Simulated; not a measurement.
# Timings for C4H5F2N: r²SCAN, CCSD(T) and more

C4H5F2N (SMILES FC1(F)C=NCC1) has 12 atoms, and is taken here as neutral and with spin multiplicity 1. A run at the CCSD(T)/def2-SVP level (123 basis functions) needed 29 s, on 2 threads of an Intel Xeon at 2.7 GHz. Every run below took under a minute.

Neighbour distances: C–F 1.36 Å, C–N 1.27 to 1.47 Å, C–C 1.52 to 1.55 Å, C–H 1.10 Å. Single points, computed with an electronic-structure code. Each one ran with 2 threads of an Intel Xeon at 2.7 GHz.

| Method | Basis | Energy (hartree) | Correlation energy (hartree) | Wall time | Notes |
| --- | --- | --- | --- | --- | --- |
| MP2 | def2-TZVPP (287 functions) | −409.19650 | −1.33784 | 14 s | 7 frozen orbitals |
| CCSD(T) | def2-SVP (123 functions) | −408.50651 | −1.13463 | 29 s | 7 frozen orbitals |

No cost ratio is given, since the runs differ in settings.

Another geometry was used too. Neighbour distances: C–F 1.36 Å, C–N 1.25 to 1.44 Å, C–C 1.52 to 1.55 Å, C–H 1.08 to 1.09 Å. Single point, computed with an electronic-structure code. Settings: def2-SVP (123 functions); no search from other starts. r²SCAN-D4 took 1.8 s on 2 threads of an Intel Xeon at 2.7 GHz. Result: energy −409.33499 hartree.

The CCSD(T)/def2-SVP run was launched with `dft run input.yaml --threads 2 --pin off --max-ram 4350MiB --events-out events.jsonl --progress --plain --runs-dir runs`.

Times are wall-clock times, each measured once on a host shared with other jobs, which makes it rough. The program was a development build of December 2026, and later builds may differ in speed. Unless noted, its times include a search for a lower state from other starts. The results hold for the settings shown, and need not be converged.
